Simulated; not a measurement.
# How long does CCSD(T) take for C3H8OS?

C3H8OS (SMILES COC(C)S) has 13 atoms, and is taken here as neutral and with spin multiplicity 1. A run at the CCSD(T)/def2-TZVPP level (278 basis functions) needed 4.1 min, on 4 threads of an Arm Neoverse V2. Every run below took under five minutes.

Neighbour distances include: C–S 1.84 Å, C–O 1.39 to 1.41 Å, C–C 1.51 Å, S–H 1.34 Å. Single points, computed with an electronic-structure code. Hardware for each run: 4 threads of an Arm Neoverse V2.

| Method | Basis | Energy (hartree) | Correlation energy (hartree) | HOMO–LUMO gap (eV) | Dipole (D) | Wall time | Notes |
| --- | --- | --- | --- | --- | --- | --- | --- |
| PBE-D4 | def2-TZVPP (278 functions) | −592.21716 | – | 5.34 | 0.92 | 2.8 s | also forces |
| r²SCAN-D4 | def2-TZVPP (278 functions) | −592.48952 | – | 5.94 | 0.96 | 5.5 s | also forces |
| PBE0-D4 | def2-TZVPP (278 functions) | −592.26854 | – | 7.57 | – | 3.3 s |  |
| ωB97M-V | def2-TZVPP (278 functions) | −592.51108 | – | 11.64 | 0.83 | 13 s | also forces |
| ωB97X-V | def2-TZVPP (278 functions) | −592.50901 | – | 12.08 | – | 8.5 s |  |
| B2PLYP | def2-TZVPP (278 functions) | −592.33463 | – | – | – | 6.5 s | 9 frozen orbitals |
| MP2 | def2-QZVPP (538 functions) | −591.76083 | −1.01209 | – | – | 32 s | 9 frozen orbitals |
| CCSD(T) | def2-TZVPP (278 functions) | −591.76390 | −1.03570 | – | – | 4.1 min | 9 frozen orbitals |

At the same numerical settings on the same kind of machine, r²SCAN-D4/def2-TZVPP took about 2.0 times as long as PBE-D4/def2-TZVPP, and ωB97M-V/def2-TZVPP about 4.5 times. No ratio to PBE-D4/def2-TZVPP is drawn for the other higher levels, since the runs differ in settings.

The CCSD(T)/def2-TZVPP run was launched with `dft run in.yaml --threads 4 --pin off --events-out ev --progress --plain --max-ram 10444MiB`.

Times are wall-clock times, each measured once on a host shared with other jobs, which makes it rough. The times of the program are those of a development build of December 2026. Unless noted, its times include a search for a lower state from other starts. Results belong to these settings; their convergence is not shown here.
